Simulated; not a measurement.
# Timings for CH5NS: PBE, CCSD(T) and more

CH5NS has 8 atoms, and is taken here with a charge of +1 and with spin multiplicity 2. A run at the CCSD(T)/def2-TZVPP level (174 basis functions) finished in 97 s, on 2 threads of an Arm Neoverse V2. Every run below took under five minutes.

Neighbour distances include: C–S 1.81 Å, C–N 1.44 Å, S–H 1.34 Å, N–H 1.01 Å. Single points, computed with an electronic-structure code. Settings: unrestricted. Hardware for each run: 2 threads of an Arm Neoverse V2.

| Method | Basis | Energy (hartree) | Correlation energy (hartree) | Wall time | Notes |
| --- | --- | --- | --- | --- | --- |
| PBE-D4 | def2-TZVPP (174 functions) | −493.47740 | – | 4.9 s |  |
| r²SCAN-D4 | def2-TZVPP (174 functions) | −493.67905 | – | 11 s |  |
| B3LYP-D4 | def2-TZVPP (174 functions) | −493.78647 | – | 7.5 s |  |
| PBE0-D4 | def2-TZVPP (174 functions) | −493.50816 | – | 8.0 s |  |
| ωB97M-V | def2-TZVPP (174 functions) | −493.67794 | – | 27 s |  |
| B2PLYP | def2-TZVPP (174 functions) | −493.54169 | – | 12 s | 7 frozen orbitals |
| MP2 | def2-QZVPP (334 functions) | −493.07549 | −0.56717 | 25 s | 7 frozen orbitals |
| CCSD(T) | def2-TZVPP (174 functions) | −493.08423 | −0.59194 | 97 s | 7 frozen orbitals |

No ratio to PBE-D4/def2-TZVPP is drawn for the higher levels, because of different settings or searches for a lower state.

The CCSD(T)/def2-TZVPP run was launched with `dft run in.yaml --threads 2 --pin off --events-out ev --progress --plain --max-ram 4352MiB`.

Each time is the wall time of a single run on a shared host, where other jobs can slow it. The program was a development build of December 2026, and later builds may differ in speed. Unless noted, its times include a search for a lower state from other starts. Results belong to these settings; their convergence is not shown here.
